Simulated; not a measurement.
# C7H5FS: results and run times by method

C7H5FS (SMILES Fc1ccc2c(c1)C2S) has 14 atoms, and is taken here as neutral and with spin multiplicity 1. A run at the r²SCAN-D4/def2-SVP level (155 basis functions) took 2.0 s, on 4 threads of an Arm Neoverse V2. Every run below took under ten seconds.

Neighbour distances include: C–S 1.82 Å, C–F 1.35 Å, C–C 1.36 to 1.48 Å, S–H 1.33 Å. Single points, run with an electronic-structure code. Each run used 4 threads of an Arm Neoverse V2.

| Method | Basis | Energy (hartree) | Wall time | Notes |
| --- | --- | --- | --- | --- |
| r²SCAN-D4 | def2-SVP (155 functions) | −767.06490 | 2.0 s | no search from other starts |
| HF | STO-3G (54 functions) | −755.81601 | 0.20 s |  |

No ratio is drawn from the two times, since the runs differ in settings.

The r²SCAN-D4/def2-SVP run was launched with `dft run input.yaml --threads 4 --pin off --max-ram 7830MiB --events-out events.jsonl --progress --plain --runs-dir runs`.

Each time is the wall time of a single run on a host shared with other jobs, which makes it rough. The times of the program are those of a development build of December 2026. Unless noted, its times include a search for a lower state from other starts. Results belong to these settings; their convergence is not shown here.
